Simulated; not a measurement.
# The cost of calculations on SiSeF2

SiSeF2 (SMILES F[Si](F)=[Se]) has 4 atoms, and is taken here as neutral and with spin multiplicity 3, which need not be its ground state. A run at the PBE0/def2-TZVPD level (180 basis functions) took 33 s, on 1 thread of an Arm Neoverse V2.

Neighbour distances: Si–Se 2.05 Å, Si–F 1.60 Å. Single point, computed with an electronic-structure code. Settings: def2-TZVPD (180 functions); unrestricted. PBE0 took 33 s on 1 thread of an Arm Neoverse V2. Result: energy −2890.24215 hartree.

Another geometry was used too. Neighbour distances: Si–Se 2.07 Å, Si–F 1.59 Å. Single point, run with an electronic-structure code. Settings: def2-SVP (78 functions); unrestricted; no search from other starts. r²SCAN-D4 took 3.9 s on 1 thread of an Arm Neoverse V2. Result: energy −2890.05416 hartree.

The PBE0/def2-TZVPD run was launched with `dft run input.yaml --threads 1 --pin off --max-ram 2610MiB --events-out events.jsonl --progress --plain --runs-dir runs`.

Each time is the wall time of a single run on a host shared with other jobs, which makes it rough. The program was a development build of December 2026, and later builds may differ in speed. Unless noted, its times include a search for a lower state from other starts. Results belong to these settings; their convergence is not shown here.
